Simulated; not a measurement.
# How long does PBE0 take for CH3AuO?

CH3AuO (SMILES O[CH2][Au]) has 6 atoms, and is taken here as neutral and with spin multiplicity 3, which need not be its ground state. A run at the PBE0/def2-TZVPD level (147 basis functions) needed 6.9 s, on 1 thread of an Intel Xeon 6975P-C (Granite Rapids). Every run below took under ten seconds.

Neighbour distances: Au–C 2.06 Å, C–O 1.38 Å, O–H 0.98 Å, C–H 1.11 Å. Single point, run with an electronic-structure code. Settings: def2-TZVPD (147 functions); unrestricted; core potential. PBE0 took 6.9 s on 1 thread of an Intel Xeon 6975P-C (Granite Rapids). Result: energy −250.66995 hartree.

Another geometry was used too. Neighbour distances: Au–C 2.08 Å, C–O 1.42 Å, O–H 0.96 Å, C–H 1.09 Å. Single point, run with an electronic-structure code. Settings: def2-SVP (75 functions); unrestricted; no search from other starts; core potential. r²SCAN-D4 took 3.3 s on 1 thread of an Intel Xeon 6975P-C (Granite Rapids). Result: energy −250.65425 hartree.

A busy host probably lengthened the run of r²SCAN-D4.

The PBE0/def2-TZVPD run was launched with `dft run input.yaml --threads 1 --pin off --max-ram 2610MiB --events-out events.jsonl --progress --plain --runs-dir runs`.

Each time is the wall time of a single run on a host shared with other jobs, which makes it rough. The program was a development build of December 2026, and later builds may differ in speed. Unless noted, its times include a search for a lower state from other starts. Results belong to these settings; their convergence is not shown here.
